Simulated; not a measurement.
# How long does r²SCAN take for CH8BFN2O?

CH8BFN2O has 14 atoms, and is taken here as neutral and with spin multiplicity 1. A geometry optimisation at the r²SCAN-D4/6-31G* level (106 basis functions) took 66 s, on 4 threads of an Arm Neoverse V1. Every run below took under five minutes.

Neighbour distances at the start include: B–F 1.35 Å, C–O 1.42 Å, B–N 1.42 Å, O–H 0.98 Å. No bond of normal length joins BN2H4F and CH4O, which come within 2.12 Å. Geometry optimisation, computed with an electronic-structure code. Settings: 6-31G* (106 functions). r²SCAN-D4 took 66 s on 4 threads of an Arm Neoverse V1. Result: energy −352.27445 hartree, dipole 2.75 D.

Neighbour distances at the start include: B–F 1.36 Å, C–O 1.41 Å, B–N 1.42 to 1.50 Å, O–H 0.99 Å. No bond of normal length joins BN2H4F and CH4O, which come within 2.25 Å. Geometry optimisation, computed with an electronic-structure code. Settings: def2-SVP (124 functions). PBE-D4 took 15 s on 4 threads of an Arm Neoverse V2. Result: energy −351.81340 hartree, dipole 2.79 D.

The r²SCAN-D4/6-31G* run was launched with `dft run input.yaml --threads 4 --pin off --max-ram 5120MiB --backend cpu --events-out ev --progress --plain --runs-dir out`.

Each time is the wall time of a single run on a host shared with other jobs, which makes it rough. The times of the program are those of a development build of December 2026. Unless noted, its times include a search for a lower state from other starts. The results hold for the settings shown, and need not be converged.
